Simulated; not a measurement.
# La3NO2: results and run times by method

The system is a crystal of composition La3NO2. A run at the r²SCAN level (6 atoms, 10×10×10 k mesh) took 25 s, on 1 thread of an AMD EPYC 9R45 (Zen 5). Every run below took under a minute.

Cell: 6 atoms, space group Immm, edges of 6.382 Å, angles of 146.5°, 131.8° and 60°, 17.66 Å³ per atom. Single points with forces and stress, computed with an electronic-structure code. Settings: a 10×10×10 k mesh; no spin polarisation. Each run used 1 thread of an AMD EPYC 9R45 (Zen 5).
- PBE (plane waves to 420 eV with PAW; also bands on a path, DOS, Bader charges, populations and fields on a grid): 50 s; no gap, pressure 0.0 GPa, largest force 0.003 eV/Å
- r²SCAN (plane waves to 500 eV with PAW): 25 s; no gap, pressure −1.0 GPa, largest force 0.006 eV/Å

No cost ratio is given, since the runs differ in settings.

The r²SCAN run was launched with `dft run input.yaml --threads 1 --pin off --max-ram 2560MiB --backend cpu --events-out ev --progress --plain --runs-dir out`.

Each time is the wall time of a single run on a host shared with other jobs, which makes it rough. The times of the program are those of a development build of December 2026. The results hold for the settings shown, and need not be converged.
